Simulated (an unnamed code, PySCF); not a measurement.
# How long does CCSD(T) take for C3H3ClN2?

C3H3ClN2 (SMILES Clc1cn[nH]c1) has 9 atoms, and is taken here as neutral and with spin multiplicity 1. A run at the CCSD(T)/def2-SVP level (103 basis functions) needed 19 s in the unnamed code, on 2 threads of an Intel Xeon at 2.5 GHz (Skylake/Cascade Lake).

Neighbour distances include: C–Cl 1.72 Å, N–N 1.34 Å, C–N 1.34 to 1.36 Å, C–C 1.40 to 1.42 Å. Single points, computed with the unnamed code. Each run used 2 threads of an Intel Xeon at 2.5 GHz (Skylake/Cascade Lake).
- MP2 (def2-TZVPP, 239 functions; 10 frozen orbitals): 16 s; energy −684.86955 hartree, correlation energy −1.06979 hartree
- CCSD(T) (def2-SVP, 103 functions; 10 frozen orbitals): 19 s; energy −684.30714 hartree, correlation energy −0.92068 hartree

No cost ratio is given, since the runs differ in settings.

Another geometry was used too. Neighbour distances include: C–Cl 1.73 Å, N–N 1.34 Å, C–N 1.33 to 1.36 Å, C–C 1.39 to 1.42 Å. NMR calculation, computed with PySCF 2.14.0 (with in-house routines). Settings: pcSseg-1 (124 functions); density fitting; PBE0. Result: mean C shielding 51.7 ppm, mean H shielding 23.24 ppm, HOMO–LUMO gap 7.17 eV.

Another geometry was used too. Neighbour distances include: C–Cl 1.71 Å, N–N 1.33 Å, C–N 1.32 to 1.35 Å, C–C 1.38 to 1.41 Å. Single point, computed with the unnamed code. Settings: def2-SVP (103 functions); no search from other starts. r²SCAN-D4 took 3.6 s on 2 threads of an Intel Xeon at 2.5 GHz (Skylake/Cascade Lake). Result: energy −685.33463 hartree, HOMO–LUMO gap 5.51 eV.

The CCSD(T)/def2-SVP run was launched with `dft run input.yaml --threads 2 --pin off --max-ram 5220MiB --events-out events.jsonl --progress --plain --runs-dir runs`.

Each time is the wall time of a single run on a shared host, where other jobs can slow it. The times of the unnamed code are those of a development build of December 2026. Unless noted, its times include a search for a lower state from other starts. The results hold for the settings shown, and need not be converged.
